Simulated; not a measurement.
# WMoS4: results and run times by method

The system is a crystal of composition WMoS4. A run at the HSE06 level (6 atoms, 6×6×2 k mesh) took 35 s, on one NVIDIA H100 GPU and 2 threads of an AMD EPYC 7R13 (Zen 3). Every run below took under five minutes.

Cell: 6 atoms, space group P-6m2, edges of 3.171, 3.171 and 12.464 Å, angles of 90°, 90° and 120°, 18.09 Å³ per atom. Single points with forces, stress and bands on a path, run with an electronic-structure code. Settings: no spin polarisation.
- PBE (plane waves to 420 eV with PAW; 12×12×2 mesh; also fields on a grid): 11 s on 2 threads of an AMD EPYC 7R13 (Zen 3); gap 0.94 eV, pressure 2.8 GPa, largest force 0.197 eV/Å
- r²SCAN (plane waves to 500 eV with PAW; 12×12×2 mesh): 13 s on 2 threads of an AMD EPYC 7R13 (Zen 3); gap 0.99 eV, pressure 1.2 GPa, largest force 0.055 eV/Å
- HSE06 (plane waves to 420 eV with PAW; 6×6×2 mesh): 35 s on one NVIDIA H100 GPU and 2 threads of an AMD EPYC 7R13 (Zen 3); gap 1.37 eV, pressure −1.8 GPa, largest force 0.407 eV/Å
- PBE0 (plane waves to 420 eV with PAW; 6×6×2 mesh): 31 s on one NVIDIA H100 GPU and 2 threads of an AMD EPYC 7R13 (Zen 3); gap 2.02 eV, pressure −1.8 GPa, largest force 0.398 eV/Å

No ratio to PBE is drawn for r²SCAN, HSE06 or PBE0, since the runs differ in hardware or settings. A busy host probably lengthened the run of PBE0.

Starting cell: 6 atoms, space group P-6m2, edges of 3.152, 3.152 and 12.119 Å, angles of 90°, 90° and 120°, 17.38 Å³ per atom. Relaxations of cell and atoms, computed with an electronic-structure code. Settings: a 12×12×2 k mesh; no spin polarisation. Hardware for each run: 4 threads of an Arm Neoverse V2.
- PBE-D4 (plane waves to 420 eV with PAW): 14 s; relaxed volume 17.50 Å³/atom, gap 0.84 eV
- r²SCAN+rVV10 (plane waves to 500 eV with PAW): 80 s; relaxed volume 18.10 Å³/atom, gap 0.99 eV

No cost ratio is given, since the runs differ in settings.

The r²SCAN+rVV10 run was launched with `dft run input.yaml --threads 4 --pin off --max-ram 5529MiB --backend cpu --events-out ev --progress --plain --runs-dir out`.

Times are wall-clock times, each measured once on a host shared with other jobs, which makes it rough. Other jobs may have used the GPU too. The program was a development build of December 2026, and later builds may differ in speed. Gaps are read on the k mesh, which can miss the band edges. Results belong to these settings; their convergence is not shown here.
